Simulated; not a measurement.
# C6H3NOSe at 3 levels of theory: results, times and hardware

C6H3NOSe (SMILES N#Cc1ccc(C=O)[se]1) has 12 atoms, and is taken here as neutral and with spin multiplicity 1. A run at the CCSD(T)/def2-SVP level (159 basis functions) finished in 2.2 min, on 2 threads of an Arm Neoverse V2. Every run below took under five minutes.

Neighbour distances include: C–Se 1.87 to 1.88 Å, C–O 1.21 Å, C–N 1.17 Å, C–C 1.39 to 1.46 Å. Single points, computed with an electronic-structure code. Hardware for each run: 2 threads of an Arm Neoverse V2.

| Method | Basis | Energy (hartree) | Correlation energy (hartree) | Wall time | Notes |
| --- | --- | --- | --- | --- | --- |
| MP2 | def2-TZVPP (338 functions) | −2759.81737 | −1.61999 | 27 s | 17 frozen orbitals |
| CCSD(T) | def2-SVP (159 functions) | −2758.90873 | −1.41937 | 2.2 min | 17 frozen orbitals |

No ratio is drawn from the two times, since the runs differ in settings.

Another geometry was used too. Neighbour distances include: C–Se 1.87 Å, C–O 1.21 Å, C–N 1.15 Å, C–C 1.38 to 1.44 Å. Single point, computed with an electronic-structure code. Settings: def2-SVP (159 functions); no search from other starts. r²SCAN-D4 took 4.5 s on 2 threads of an Arm Neoverse V2. Result: energy −2761.17018 hartree, HOMO–LUMO gap 3.05 eV.

The CCSD(T)/def2-SVP run was launched with `dft run input.yaml --threads 2 --pin off --max-ram 5220MiB --events-out events.jsonl --progress --plain --runs-dir runs`.

Times are wall-clock times, each measured once on a shared host, where other jobs can slow it. The times of the program are those of a development build of December 2026. Unless noted, its times include a search for a lower state from other starts. Results belong to these settings; their convergence is not shown here.
